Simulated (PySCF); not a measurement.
TbH3O3: results and run times by method

TbH3O3 has 7 atoms, and is taken here as neutral and with spin multiplicity 1. A run at the CAM-B3LYP level (90 basis functions) finished in 4.9 s in PySCF, on 2 threads of an Arm Neoverse V2, building on an earlier run. Every run below took under ten seconds.

Neighbour distances: Tb–O 2.06 Å, O–H 0.96 Å. Single points with forces, computed with PySCF 2.14.0. Settings: Tb lcecp-1-SVP with ECP54, O def2-SVP, H def2-SVP (90 functions); density fitting; 8 f electrons in the core, outside the multiplicity; started from an earlier run. Each run used 2 threads of an Arm Neoverse V2.

Method     Energy (hartree)  HOMO–LUMO gap (eV)  Dipole (D)  Wall time
HF         −262.39675        12.77               0.06        1.8 s
CAM-B3LYP  −263.87485        8.44                0.05        4.9 s

No ratio is drawn from the two times, because of a start from an earlier run.

The CAM-B3LYP run was launched with:
    OMP_NUM_THREADS=2 python run.py

Times are wall-clock times, each measured once on a host shared with other jobs, which makes it rough. The results hold for the settings shown, and need not be converged.
